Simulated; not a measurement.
# How long does CCSD(T) take for SiOF?

SiOF has 3 atoms, and is taken here as neutral and with spin multiplicity 4, which need not be its ground state. A run at the CCSD(T)/def2-QZVPP level (184 basis functions) needed 3.3 min, on 4 threads of an Arm Neoverse V2. Every run below took under five minutes.

Neighbour distances: Si–F 1.59 Å, Si–O 1.52 Å. Single points, computed with an electronic-structure code.

| Method | Basis | Energy (hartree) | Correlation energy (hartree) | Wall time | Hardware | Notes |
| --- | --- | --- | --- | --- | --- | --- |
| PBE | cc-pVDZ (46 functions) | −464.06047 | – | 5.5 s | 1 thread, Arm Neoverse V1 | unrestricted |
| r²SCAN | cc-pVDZ (46 functions) | −464.28768 | – | 12 s | 1 thread, Arm Neoverse V1 | unrestricted |
| HF | cc-pVDZ (46 functions) | −463.12783 | – | 0.90 s | 1 thread, Arm Neoverse V1 | unrestricted |
| B3LYP | cc-pVDZ (46 functions) | −464.39615 | – | 4.6 s | 1 thread, Arm Neoverse V1 | unrestricted |
| PBE0 | cc-pVDZ (46 functions) | −464.09071 | – | 4.7 s | 1 thread, Arm Neoverse V1 | unrestricted |
| ωB97M-V | cc-pVDZ (46 functions) | −464.31563 | – | 21 s | 1 thread, Arm Neoverse V1 | unrestricted |
| B2PLYP | cc-pVDZ (46 functions) | −464.12603 | – | 5.5 s | 1 thread, Arm Neoverse V1 | 7 frozen orbitals; unrestricted |
| RPA@PBE | cc-pVDZ (46 functions) | −463.69331 | −0.60747 | 7.0 s | 1 thread, Arm Neoverse V1 | 7 frozen orbitals; unrestricted |
| SC-NEVPT2(7,8) | 6-31G (31 functions) | −463.22990 | – | 13 s | 1 thread, Arm Neoverse V1 | restricted open-shell; also forces |
| CCSD(T) | cc-pVDZ (46 functions) | −463.52719 | −0.39936 | 7.0 s | 1 thread, Arm Neoverse V1 | 7 frozen orbitals; unrestricted |
| CCSD(T) | def2-TZVPP (104 functions) | −463.76912 | −0.52690 | 20 s | 1 × NVIDIA H100 + 2 threads, AMD EPYC 7R13 (Zen 3) | 7 frozen orbitals; unrestricted |
| CCSD(T) | def2-QZVPP (184 functions) | −463.83469 | −0.57368 | 3.3 min | 4 threads, Arm Neoverse V2 | 7 frozen orbitals; unrestricted |
| CCSDT(Q) | cc-pVDZ (46 functions) | −463.52896 | −0.40112 | 79 s | 1 thread, Arm Neoverse V1 | 7 frozen orbitals; unrestricted |

No ratio to PBE/cc-pVDZ is drawn for the higher levels, because of different hardware or settings or searches for a lower state. CCSDT(Q)/cc-pVDZ lies 1.77 millihartree below CCSD(T)/cc-pVDZ.

Another geometry was used too. Neighbour distances: Si–F 1.62 Å, Si–O 1.74 Å. The geometry need not be a minimum. Single points, computed with an electronic-structure code. Settings: cc-pVDZ (46 functions). Each run used 1 thread of an Arm Neoverse V1.

| Method | Energy (hartree) | Correlation energy (hartree) | Wall time | Notes |
| --- | --- | --- | --- | --- |
| PBE | −464.10545 | – | 4.0 s | unrestricted |
| MP2 | −463.55384 | −0.39522 | 2.3 s | no frozen orbitals; restricted open-shell; also forces |

No cost ratio is given, since the runs differ in settings.

The CCSD(T)/def2-QZVPP run was launched with `dft run in.yaml --threads 4 --pin off --events-out ev --progress --plain --max-ram 9574MiB`.

Each time is the wall time of a single run on a host shared with other jobs, which makes it rough. Other jobs may have used the GPU too. The program was a development build of December 2026, and later builds may differ in speed. Unless noted, its times include a search for a lower state from other starts. Results belong to these settings; their convergence is not shown here.
